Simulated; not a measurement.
# C4H4BrNS: results and run times by method

C4H4BrNS (SMILES Cc1ncc(Br)s1) has 11 atoms, and is taken here as neutral and with spin multiplicity 1. A run at the CCSD(T)/def2-SVP level (140 basis functions) finished in 59 s, on 2 threads of an Arm Neoverse V2. Every run below took under a minute.

Neighbour distances include: C–Br 1.88 Å, C–S 1.74 to 1.76 Å, C–N 1.30 to 1.37 Å, C–C 1.37 to 1.50 Å. Single points, run with an electronic-structure code. Each one ran with 2 threads of an Arm Neoverse V2.

| Method | Basis | Energy (hartree) | Correlation energy (hartree) | Wall time | Notes |
| --- | --- | --- | --- | --- | --- |
| MP2 | def2-TZVPP (301 functions) | −3179.55639 | −1.29387 | 17 s | 19 frozen orbitals |
| CCSD(T) | def2-SVP (140 functions) | −3178.70544 | −1.13394 | 59 s | 19 frozen orbitals |

No cost ratio is given, since the runs differ in settings.

Another geometry was used too. Neighbour distances include: C–Br 1.87 Å, C–S 1.74 to 1.76 Å, C–N 1.28 to 1.35 Å, C–C 1.36 to 1.48 Å. Single point, computed with an electronic-structure code. Settings: def2-SVP (140 functions); no search from other starts. r²SCAN-D4 took 4.2 s on 2 threads of an Arm Neoverse V2. Result: energy −3181.18227 hartree, HOMO–LUMO gap 4.36 eV.

The CCSD(T)/def2-SVP run was launched with `dft run input.yaml --threads 2 --pin off --max-ram 5220MiB --events-out events.jsonl --progress --plain --runs-dir runs`.

Each time is the wall time of a single run on a host shared with other jobs, which makes it rough. The times of the program are those of a development build of December 2026. Unless noted, its times include a search for a lower state from other starts. The results hold for the settings shown, and need not be converged.
